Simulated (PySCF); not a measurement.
# C2H3MgP: results and run times by method

C2H3MgP has 7 atoms, and is taken here with a charge of +2 and with spin multiplicity 1. An NMR calculation at the PBE0/pcSseg-1 level (89 basis functions) took 4.6 s in PySCF, on 1 thread of an Intel Xeon Platinum 8259CL (Cascade Lake).

Neighbour distances: Mg–P 2.53 Å, C–P 1.60 Å, C–C 1.42 Å, C–H 1.11 to 1.12 Å. NMR calculation, computed with PySCF 2.14.0 (with in-house routines). Settings: pcSseg-1 (89 functions); density fitting. PBE0 took 4.6 s on 1 thread of an Intel Xeon Platinum 8259CL (Cascade Lake). Result: mean C shielding 27.5 ppm, mean H shielding 26.55 ppm, HOMO–LUMO gap 3.97 eV.

The geometry is the same as above. Single point, computed with PySCF 2.14.0 (with in-house routines). Settings: def2-TZVP (149 functions); density fitting. ωB97X-D3(BJ) took 5.0 s on 1 thread of an Intel Xeon Platinum 8259CL (Cascade Lake). Result: energy −618.80699 hartree, HOMO–LUMO gap 8.04 eV.

Each time is the wall time of a single run on a host shared with other jobs, which makes it rough. Results belong to these settings; their convergence is not shown here.
